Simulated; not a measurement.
# PuBr2: results and run times by method

The system is a crystal of composition PuBr2. A run at the HSE06 level (3 atoms, 4×4×4 k mesh) needed 83 s, on 2 threads of an Intel Xeon Platinum 8488C (Sapphire Rapids), building on an earlier run. Every run below took under five minutes.

Cell: 3 atoms, space group R-3m, edges of 7.510 Å, angles of 35.4°, 42.31 Å³ per atom. Single points with forces, stress and populations, computed with an electronic-structure code. Settings: plane waves to 420 eV with PAW. Each one ran with 2 threads of an Intel Xeon Platinum 8488C (Sapphire Rapids).
- PBE+U (6×6×6 mesh; U = 4 eV on Pu; no spin polarisation): 9.9 s; gap 0.88 eV, pressure −0.7 GPa, largest force 0.050 eV/Å
- HSE06 (4×4×4 mesh; spin-polarised; started from an earlier run; also fields on a grid): 83 s; gap 1.15 eV, pressure −0.7 GPa, largest force 0.138 eV/Å, net moment 6.00 μB

No cost ratio is given, since the runs differ in settings.

The HSE06 run was launched with `dft run input.yaml --threads 2 --pin off --max-ram 3072MiB --backend cpu --events-out ev --progress --plain --runs-dir out`.

Each time is the wall time of a single run on a host shared with other jobs, which makes it rough. The times of the program are those of a development build of December 2026. With spin, its times can include a search for a lower state. Gaps are read on the k mesh, which can miss the band edges. Some runs may not have reached the lowest state. Results belong to these settings; their convergence is not shown here.
